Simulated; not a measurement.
How long does r²SCAN take for W6Ge5C?

The system is a crystal of composition W6Ge5C. A relaxation of cell and atoms at the r²SCAN level (12 atoms, 12×12×6 k mesh) took 5.8 min, on 2 threads of a virtual AMD Turin (Zen 5). Every run below took under ten minutes.

Starting cell: 12 atoms, space group P-62m, edges of 5.473, 5.473 and 6.866 Å, angles of 90°, 90° and 120°, 14.84 Å³ per atom. Relaxation of cell and atoms, computed with an electronic-structure code. Settings: plane waves to 500 eV with PAW; a 12×12×6 k mesh; no spin polarisation. r²SCAN took 5.8 min on 2 threads of a virtual AMD Turin (Zen 5). Result: relaxed volume 15.07 Å³/atom, no gap.

Starting cell: 12 atoms, space group P-62m, edges of 5.415, 5.415 and 6.914 Å, angles of 90°, 90° and 120°, 14.63 Å³ per atom. Relaxation of cell and atoms, run with an electronic-structure code. Settings: plane waves to 420 eV with PAW; a 12×12×6 k mesh; no spin polarisation. PBEsol took 3.6 min on 2 threads of an Intel Xeon 6975P-C (Granite Rapids). Result: relaxed volume 14.86 Å³/atom, no gap.

The r²SCAN run was launched with:
    dft run input.yaml --threads 2 --pin off --max-ram 5120MiB --backend cpu --events-out ev --progress --plain --runs-dir out

Times are wall-clock times, each measured once on a host shared with other jobs, which makes it rough. The program was a development build of December 2026, and later builds may differ in speed. The results hold for the settings shown, and need not be converged.
